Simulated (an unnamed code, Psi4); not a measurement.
# C7H8S at 12 levels of theory: results, times and hardware

C7H8S has 16 atoms, and is taken here with a charge of +1 and with spin multiplicity 2. A run at the CCSD(T)/def2-TZVPP level (371 basis functions) finished in 3.2 min in the unnamed code, on one NVIDIA H100 GPU and 2 threads of an AMD EPYC 7R13 (Zen 3).

Neighbour distances: C–S 1.75 to 1.79 Å, C–C 1.38 to 1.40 Å, C–H 1.08 to 1.09 Å. Single points, run with the unnamed code. Settings: unrestricted. Each one ran with one NVIDIA H100 GPU and 2 threads of an AMD EPYC 7R13 (Zen 3).

| Method | Basis | Energy (hartree) | Correlation energy (hartree) | Wall time | Notes |
| --- | --- | --- | --- | --- | --- |
| PBE-D4 | def2-TZVPP (371 functions) | −669.06623 | – | 8.0 s |  |
| r²SCAN-D4 | def2-TZVPP (371 functions) | −669.39717 | – | 9.0 s |  |
| B3LYP-D4 | def2-TZVPP (371 functions) | −669.62774 | – | 10 s |  |
| PBE0-D4 | def2-TZVPP (371 functions) | −669.12265 | – | 7.5 s |  |
| ωB97M-V | def2-TZVPP (371 functions) | −669.43064 | – | 9.5 s |  |
| B2PLYP | def2-TZVPP (371 functions) | −669.20273 | – | 16 s | 12 frozen orbitals |
| MP2 | def2-QZVPP (709 functions) | −668.45252 | −1.30753 | 19 s | 12 frozen orbitals |
| CCSD(T) | def2-TZVPP (371 functions) | −668.48971 | −1.36731 | 3.2 min | 12 frozen orbitals |

No ratio to PBE-D4/def2-TZVPP is drawn for the higher levels, because of different settings or searches for a lower state. ⟨S²⟩ of the unrestricted determinant reaches 1.18, against 0.75 for a pure spin state.

Neighbour distances: C–S 1.75 to 1.79 Å, C–C 1.38 to 1.40 Å, C–H 1.08 to 1.09 Å. Single points, computed with Psi4 1.11. Settings: def2-SVP (156 functions); unrestricted.

| Method | Energy (hartree) | Correlation energy (hartree) | Hardware | Notes |
| --- | --- | --- | --- | --- |
| SVWN5 | −665.26798 | – | 1 thread, Intel Xeon Platinum 8259CL (Cascade Lake) | density fitting |
| HF | −666.68330 | – | 1 thread, Intel Xeon Platinum 8259CL (Cascade Lake) | density fitting |
| BHLYP | −668.96770 | – | 1 thread, Intel Xeon Platinum 8259CL (Cascade Lake) | density fitting |
| DSD-PBEP86 | −668.20323 | – | 1 thread, AMD EPYC 7R43 (Zen 3) | 12 frozen orbitals; density fitting; density fitting for correlation |
| MP2 | −667.68037 | −0.99708 | 1 thread, Intel Xeon Platinum 8259CL (Cascade Lake) | 12 frozen orbitals; fitted SCF |

No ratio to SVWN5 is drawn for BHLYP, DSD-PBEP86 or MP2, because of different hardware or settings or possibly different loads on the hosts. ⟨S²⟩ of the unrestricted determinant reaches 1.16, against 0.75 for a pure spin state.

The CCSD(T)/def2-TZVPP run was launched with `dft run in.yaml --threads 2 --pin off --events-out ev --progress --plain --max-ram 32768MiB --backend cuda --devices 0, --max-vram 18GiB`.

Times are wall-clock times, each measured once on a host shared with other jobs, which makes it rough. Other jobs may have used the GPU too. The times of the unnamed code are those of a development build of December 2026. Unless noted, its times include a search for a lower state from other starts. The results hold for the settings shown, and need not be converged.
